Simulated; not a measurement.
# What PBE and CCSD(T) cost for C2H10OSi

C2H10OSi has 14 atoms, and is taken here as neutral and with spin multiplicity 1. A run at the CCSD(T)/def2-TZVPP level (275 basis functions) took 69 s, on 8 threads of an AMD EPYC 7R43 (Zen 3). Every run below took under five minutes.

Neighbour distances include: Si–O 1.65 Å, Si–C 2.16 Å, C–C 1.52 Å, Si–H 1.48 to 1.69 Å. The geometry comes from a search for a transition state. Single points, run with an electronic-structure code. Each run used 8 threads of an AMD EPYC 7R43 (Zen 3).

| Method | Basis | Energy (hartree) | Correlation energy (hartree) | HOMO–LUMO gap (eV) | Wall time | Notes |
| --- | --- | --- | --- | --- | --- | --- |
| LDA | def2-TZVPP (275 functions) | −444.44289 | – | – | 0.80 s |  |
| PBE-D4 | def2-TZVPP (275 functions) | −446.59758 | – | – | 1.1 s |  |
| B97M-V | def2-TZVPP (275 functions) | −446.84870 | – | – | 3.5 s |  |
| r²SCAN-D4 | def2-TZVPP (275 functions) | −446.82930 | – | – | 1.9 s |  |
| HF | STO-3G (34 functions) | −439.81284 | – | – | 0.15 s |  |
| B3LYP-D4 | def2-TZVPP (275 functions) | −446.98717 | – | – | 1.4 s |  |
| PBE0-D4 | def2-TZVPP (275 functions) | −446.64143 | – | 7.45 | 1.4 s |  |
| ωB97M-V | def2-TZVPP (275 functions) | −446.82503 | – | – | 3.9 s |  |
| PBE-QIDH | def2-TZVPP (275 functions) | −446.52896 | – | – | 3.3 s | 8 frozen orbitals |
| MP2 | def2-QZVPP (541 functions) | −446.17544 | −0.83906 | – | 12 s | 8 frozen orbitals |
| RPA@PBE | def2-TZVPP (275 functions) | −446.59855 | −1.33236 | – | 3.1 s | 8 frozen orbitals |
| CCSD(T) | def2-TZVPP (275 functions) | −446.18296 | −0.86417 | – | 69 s | 8 frozen orbitals |

On like hardware and at like settings, PBE-QIDH/def2-TZVPP took about 3.0 times as long as PBE-D4/def2-TZVPP, RPA@PBE/def2-TZVPP about 2.8 times and CCSD(T)/def2-TZVPP about 63 times. No ratio to PBE-D4/def2-TZVPP is drawn for MP2/def2-QZVPP, since the runs differ in settings.

The CCSD(T)/def2-TZVPP run was launched with `dft run in.yaml --threads 8 --pin off --events-out ev --progress --plain --max-ram 19148MiB`.

Times are wall-clock times, each measured once on a shared host, where other jobs can slow it. The times of the program are those of a development build of December 2026. Unless noted, its times include a search for a lower state from other starts. Results belong to these settings; their convergence is not shown here.
